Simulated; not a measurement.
# Timings for C3H3BrClF: r²SCAN and PBE0

C3H3BrClF (SMILES FC(=CCl)CBr) has 9 atoms, and is taken here as neutral and with spin multiplicity 3, which need not be its ground state. A run at the PBE0/def2-SVPD level (175 basis functions) finished in 11 s, on 2 threads of an Intel Xeon at 2.7 GHz. Every run below took under a minute.

Neighbour distances include: C–Br 1.95 Å, C–Cl 1.73 Å, C–F 1.35 Å, C–C 1.35 to 1.50 Å. Single point, computed with an electronic-structure code. Settings: def2-SVPD (175 functions); unrestricted. PBE0 took 11 s on 2 threads of an Intel Xeon at 2.7 GHz. Result: energy −3248.86839 hartree.

Another geometry was used too. Neighbour distances include: C–Br 1.93 Å, C–Cl 1.71 Å, C–F 1.35 Å, C–C 1.33 to 1.49 Å. Single point, computed with an electronic-structure code. Settings: def2-SVP (121 functions); unrestricted; no search from other starts. r²SCAN-D4 took 4.5 s on 2 threads of an Intel Xeon at 2.7 GHz. Result: energy −3249.37280 hartree.

The PBE0/def2-SVPD run was launched with `dft run input.yaml --threads 2 --pin off --max-ram 4350MiB --events-out events.jsonl --progress --plain --runs-dir runs`.

Each time is the wall time of a single run on a shared host, where other jobs can slow it. The program was a development build of December 2026, and later builds may differ in speed. Unless noted, its times include a search for a lower state from other starts. Results belong to these settings; their convergence is not shown here.
